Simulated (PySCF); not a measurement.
C6H11N2O at 3 levels of theory: results, times and hardware

C6H11N2O (SMILES C[n+]1ccn(CCO)c1) has 20 atoms, and is taken here with a charge of +1 and with spin multiplicity 1. An NMR calculation at the B3LYP/pcSseg-1 level (208 basis functions) finished in 43 s in PySCF, on 1 thread of an AMD EPYC 9R14 (Zen 4). Every run below took under five minutes.

Neighbour distances include: C–O 1.41 Å, C–N 1.33 to 1.44 Å, C–C 1.36 to 1.54 Å, O–H 0.96 Å. NMR calculations, run with PySCF 2.14.0 (with in-house routines). Settings: pcSseg-1 (208 functions); density fitting. Each run used 1 thread of an AMD EPYC 9R14 (Zen 4).

Method  Mean C shielding (ppm)  Mean H shielding (ppm)  HOMO–LUMO gap (eV)  Wall time
PBE     90.6                    26.68                   4.50                75 s
B3LYP   88.2                    26.85                   6.61                43 s
PBE0    94.1                    26.72                   7.10                50 s

No ratio to PBE is drawn for B3LYP or PBE0, because of possibly different loads on the hosts. A busy host probably lengthened the runs of PBE, B3LYP and PBE0.

Times are wall-clock times, each measured once on a shared host, where other jobs can slow it. Results belong to these settings; their convergence is not shown here.
